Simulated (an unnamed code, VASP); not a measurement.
# What r²SCAN cost for Cs7

The system is a slab of composition Cs7. A run at the r²SCAN level (7 atoms, 9×9×1 k mesh) finished in 75 s in the unnamed code, on 4 threads of an Arm Neoverse V2.

Cell: 7 atoms, edges of 8.549, 8.549 and 30.470 Å, angles of 90°, 90° and 120°. Single point with forces and stress, run with VASP 6.6.1. Settings: plane waves to 520 eV with PAW (Cs_sv); a 6×6×1 k mesh; no spin polarisation; PBEsol. Result: no gap.

Another structure of this composition: 7 atoms, edges of 6.264, 5.425 and 46.577 Å, angles of 90°, 90° and 54.7°. Single point with forces, computed with the unnamed code. Settings: plane waves to 500 eV with PAW (an earlier set); a 9×9×1 k mesh; no spin polarisation. r²SCAN took 75 s on 4 threads of an Arm Neoverse V2. Result: no gap, largest force 0.010 eV/Å.

The r²SCAN run was launched with `dft run input.yaml --threads 4 --pin off --max-ram 10240MiB --backend cpu --events-out ev --progress --plain --runs-dir out`.

Each time is the wall time of a single run on a shared host, where other jobs can slow it. The times of the unnamed code are those of a development build of December 2026. Results belong to these settings; their convergence is not shown here.
